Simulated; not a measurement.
What LDA and CCSD(T) cost for C2H7BGaNO

C2H7BGaNO has 13 atoms, and is taken here as neutral and with spin multiplicity 1. A run at the CCSD(T)/def2-TZVPP level (301 basis functions) finished in 6.5 s, on one NVIDIA H100 GPU and 2 threads of an AMD EPYC 7R13 (Zen 3). Every run below took under a minute.

Neighbour distances include: Ga–O 1.84 Å, Ga–N 1.83 Å, Ga–C 2.34 Å, Ga–B 2.06 Å. Single points, computed with an electronic-structure code. Each one ran with one NVIDIA H100 GPU and 2 threads of an AMD EPYC 7R13 (Zen 3).

Method     Basis                       Energy (hartree)  Correlation energy (hartree)  HOMO–LUMO gap (eV)  Dipole (D)  Wall time  Notes
LDA        def2-TZVPP (301 functions)  −2155.12054       –                             1.40                –           3.3 s
revPBE-D4  def2-TZVPP (301 functions)  −2159.97896       –                             1.45                –           3.0 s
B97M-V     def2-TZVPP (301 functions)  −2159.77008       –                             1.71                –           2.7 s
r²SCAN-D4  def2-TZVPP (301 functions)  −2160.01862       –                             1.75                2.28        2.8 s      also forces
HSE06-D4   def2-TZVPP (301 functions)  −2159.62224       –                             2.36                –           2.8 s
LC-ωPBE    def2-TZVPP (301 functions)  −2159.75411       –                             7.80                –           2.9 s
PBE0-D4    def2-TZVPP (301 functions)  −2159.63590       –                             3.11                –           2.1 s
B2PLYP     def2-TZVPP (301 functions)  −2159.60244       –                             –                   –           3.6 s      14 frozen orbitals
MP2        def2-QZVPP (584 functions)  −2158.57452       −1.41646                      –                   –           7.0 s      14 frozen orbitals
RPA@PBE    def2-TZVPP (301 functions)  −2158.79995       −1.79364                      –                   –           10 s       14 frozen orbitals
CCSD(T)    def2-TZVPP (301 functions)  −2158.29451       −1.18752                      –                   –           6.5 s      14 frozen orbitals

No ratio to LDA/def2-TZVPP is drawn for the higher levels, because of different settings or a GPU on a shared host.

The CCSD(T)/def2-TZVPP run was launched with:
    dft run in.yaml --threads 2 --pin off --events-out ev --progress --plain --max-ram 22528MiB --backend cuda --devices 0, --max-vram 18GiB

Each time is the wall time of a single run on a shared host, where other jobs can slow it. Other jobs may have used the GPU too. The times of the program are those of a development build of December 2026. Unless noted, its times include a search for a lower state from other starts. Results belong to these settings; their convergence is not shown here.
